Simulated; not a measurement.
# How long does CCSD(T) take for COSe2?

COSe2 (SMILES O=C1[Se][Se]1) has 4 atoms, and is taken here as neutral and with spin multiplicity 1. A run at the CCSD(T)/def2-TZVPP level (158 basis functions) took 33 s, on 2 threads of an Arm Neoverse V1.

Neighbour distances: Se–Se 2.47 Å, C–Se 1.94 Å, C–O 1.17 Å. Single points, computed with an electronic-structure code. Each run used 2 threads of an Arm Neoverse V1.

| Method | Basis | Energy (hartree) | Correlation energy (hartree) | HOMO–LUMO gap (eV) | Dipole (D) | Wall time | Notes |
| --- | --- | --- | --- | --- | --- | --- | --- |
| PBE0 | def2-TZVPD (191 functions) | −4915.78087 | – | 3.41 | 1.57 | 8.1 s | also forces |
| CCSD(T) | def2-TZVPP (158 functions) | −4913.38993 | −0.96127 | – | – | 33 s | 20 frozen orbitals |

No cost ratio is given, since the runs differ in settings.

Another geometry was used too. Neighbour distances: Se–Se 2.38 Å, C–Se 1.87 Å, C–O 1.17 Å. Single point, run with an electronic-structure code. Settings: def2-SVP (92 functions); no search from other starts. r²SCAN-D4 took 1.5 s on 2 threads of an Arm Neoverse V1. Result: energy −4915.68100 hartree.

The CCSD(T)/def2-TZVPP run was launched with `dft run input.yaml --threads 2 --pin off --max-ram 4350MiB --events-out events.jsonl --progress --plain --runs-dir runs`.

Each time is the wall time of a single run on a host shared with other jobs, which makes it rough. The program was a development build of December 2026, and later builds may differ in speed. Unless noted, its times include a search for a lower state from other starts. The results hold for the settings shown, and need not be converged.
